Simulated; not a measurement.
# MgNiBi: results and run times by method

The system is a crystal of composition MgNiBi. A relaxation of cell and atoms at the r²SCAN level (3 atoms, 14×14×14 k mesh) needed 1.8 min, on 1 thread of an Arm Neoverse V2. Every run below took under five minutes.

Starting cell: 3 atoms, space group F-43m, edges of 4.388 Å, angles of 60°, 19.92 Å³ per atom. Relaxations of cell and atoms, run with an electronic-structure code. Settings: a 14×14×14 k mesh; no spin polarisation.

| Method | Basis | Relaxed volume (Å³/atom) | Gap (eV) | Wall time | Hardware |
| --- | --- | --- | --- | --- | --- |
| PBE | PAW, 420 eV | 20.63 | none | 68 s | 1 thread, Arm Neoverse V1 |
| r²SCAN | PAW, 500 eV | 19.84 | none | 1.8 min | 1 thread, Arm Neoverse V2 |

No cost ratio is given, since the runs differ in hardware and settings.

The r²SCAN run was launched with `dft run input.yaml --threads 1 --pin off --max-ram 2560MiB --backend cpu --events-out ev --progress --plain --runs-dir out`.

Times are wall-clock times, each measured once on a shared host, where other jobs can slow it. The times of the program are those of a development build of December 2026. Results belong to these settings; their convergence is not shown here.
